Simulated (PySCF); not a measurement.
BiH4S4: results and run times by method

BiH4S4 has 9 atoms, and is taken here with a charge of −1 and with spin multiplicity 1. A run at the CAM-B3LYP level (118 basis functions) took 17 s in PySCF, on 2 threads of an Arm Neoverse N1, building on an earlier run. Every run below took under a minute.

Neighbour distances: Bi–S 2.77 Å, S–H 1.36 Å. Single points with forces, run with PySCF 2.14.0. Settings: Bi def2-SVP with ECP60, S def2-SVP, H def2-SVP (118 functions); density fitting; started from an earlier run. Each one ran with 2 threads of an Arm Neoverse N1.

Method     Energy (hartree)  HOMO–LUMO gap (eV)  Wall time
revPBE     −1809.24634       2.65                12 s
TPSS       −1809.49939       2.71                18 s
r²SCAN     −1809.45550       2.83                17 s
CAM-B3LYP  −1809.43805       5.76                17 s

No ratio to revPBE is drawn for TPSS, r²SCAN or CAM-B3LYP, because of a start from an earlier run.

The CAM-B3LYP run was launched with:
    OMP_NUM_THREADS=2 python run.py

Each time is the wall time of a single run on a host shared with other jobs, which makes it rough. The results hold for the settings shown, and need not be converged.
